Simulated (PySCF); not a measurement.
C3H10O5Si at 2 levels of theory: results, times and hardware

C3H10O5Si (SMILES CC(C)=O.O[Si](O)(O)O) has 19 atoms, and is taken here as neutral and with spin multiplicity 1. A run at the ωB97X-D3(BJ)/ma-def2-SVP level (216 basis functions) needed 9.4 s in PySCF, on 1 thread of an AMD EPYC 9R45 (Zen 5).

Neighbour distances include: Si–O 1.63 to 1.66 Å, C–O 1.22 Å, C–C 1.50 Å, O–H 0.96 to 0.98 Å. No bond of normal length joins SiH4O4 and C3H6O, which come within 1.73 Å. Single points, computed with PySCF 2.14.0 (with in-house routines). Settings: density fitting. Hardware for each run: 1 thread of an AMD EPYC 9R45 (Zen 5).

Method        Basis                        Energy (hartree)  HOMO–LUMO gap (eV)  Dipole (D)  Wall time  Notes
M06-L         6-31G (105 functions)        −785.86105        4.86                4.10        6.6 s      continuum solvent, dimethylsulfoxide
ωB97X-D3(BJ)  ma-def2-SVP (216 functions)  −785.87587        11.62               3.44        9.4 s

No cost ratio is given, since the runs differ in settings.

Times are wall-clock times, each measured once on a shared host, where other jobs can slow it. Results belong to these settings; their convergence is not shown here.
